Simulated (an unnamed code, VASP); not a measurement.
# The cost of calculations on SiSe3

The system is a crystal of composition SiSe3. A run at the r²SCAN level (8 atoms, 3×3×4 k mesh) took 3.8 min in VASP, with 1 MPI rank on an Intel Xeon (Emerald Rapids).

Cell: 8 atoms, space group P6_3/mmc, edges of 6.481, 6.481 and 5.202 Å, angles of 90°, 90° and 120°, 23.65 Å³ per atom. Single points with forces and stress, computed with VASP 6.6.1. Settings: a 3×3×4 k mesh; no spin polarisation. Each run used 1 MPI rank on an Intel Xeon (Emerald Rapids).

| Method | Basis | Gap (eV) | Pressure (GPa) | Largest force (eV/Å) | Wall time |
| --- | --- | --- | --- | --- | --- |
| PBE | PAW (Se, Si), 500 eV | none | −8.3 | 0.597 | 46 s |
| r²SCAN | PAW (Se, Si), 550 eV | none | −8.3 | 0.648 | 3.8 min |

No ratio is drawn from the two times, since the runs differ in settings. The forces show that the atoms are well away from equilibrium. The time of r²SCAN includes a first step with PBE, which took 52 s.

The starting cell is the same as above. Relaxation of cell and atoms, computed with the unnamed code. Settings: plane waves to 500 eV with PAW; a 3×3×4 k mesh; no spin polarisation; r²SCAN. Result: relaxed volume 20.15 Å³/atom, no gap.

Each step of the r²SCAN (VASP) run was launched with `mpirun -np 1 vasp_std > vasp.out`.

Times are wall-clock times, each measured once on a shared host, where other jobs can slow it. The unnamed code was a development build of December 2026. Results belong to these settings; their convergence is not shown here.
